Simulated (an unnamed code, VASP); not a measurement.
# La4Si6O6: PBE and r²SCAN

The system is an interface cell of composition La4Si6O6. A relaxation of the atoms and part of the cell at the r²SCAN level (16 atoms, 9×9×1 k mesh) took 5.1 min in the unnamed code, on 8 threads of an Intel Xeon at 2.7 GHz.

Cell: 16 atoms, edges of 3.868, 3.868 and 22.912 Å, angles of 90°, 90° and 120°. Single point with forces and stress, computed with VASP 6.6.1. Settings: plane waves to 520 eV with PAW (La, O, Si); a 9×9×1 k mesh; no spin polarisation; PBE. Result: gap 0.26 eV, largest force 0.051 eV/Å.

Another structure of this composition, at the start: 16 atoms, edges of 3.849, 3.849 and 22.244 Å, angles of 90°, 90° and 120°. Relaxation of the atoms and part of the cell, computed with the unnamed code. Further output: populations and fields on a grid. Settings: plane waves to 500 eV with PAW; a 9×9×1 k mesh; no spin polarisation. r²SCAN took 5.1 min on 8 threads of an Intel Xeon at 2.7 GHz. Result: gap 0.31 eV.

The r²SCAN run was launched with `dft run input.yaml --threads 8 --pin off --max-ram 20480MiB --backend cpu --events-out ev --progress --plain --runs-dir out`.

Times are wall-clock times, each measured once on a shared host, where other jobs can slow it. The unnamed code was a development build of December 2026, and later builds may differ in speed. Gaps lie between the cell's highest filled and lowest empty level on the k mesh. The results hold for the settings shown, and need not be converged.
